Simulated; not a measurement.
# Timings for CH3AlSn: HF and r²SCAN

CH3AlSn has 6 atoms, and is taken here as neutral and with spin multiplicity 1. A run at the r²SCAN-D4/def2-SVP level (73 basis functions) finished in 1.4 s, on 2 threads of an Arm Neoverse V2. Every run below took under ten seconds.

Neighbour distances include: Al–Sn 3.23 Å, Sn–C 2.29 Å, Al–C 1.88 Å, Sn–H 1.85 Å. Single points, computed with an electronic-structure code. Each run used 2 threads of an Arm Neoverse V2.

| Method | Basis | Energy (hartree) | Wall time | Notes |
| --- | --- | --- | --- | --- |
| r²SCAN-D4 | def2-SVP (73 functions) | −496.43392 | 1.4 s | no search from other starts; core potential |
| HF | STO-3G (44 functions) | −6241.23587 | 0.36 s |  |

No ratio is drawn from the two times, since the runs differ in settings.

The r²SCAN-D4/def2-SVP run was launched with `dft run input.yaml --threads 2 --pin off --max-ram 4350MiB --events-out events.jsonl --progress --plain --runs-dir runs`.

Times are wall-clock times, each measured once on a host shared with other jobs, which makes it rough. The program was a development build of December 2026, and later builds may differ in speed. Unless noted, its times include a search for a lower state from other starts. The results hold for the settings shown, and need not be converged.
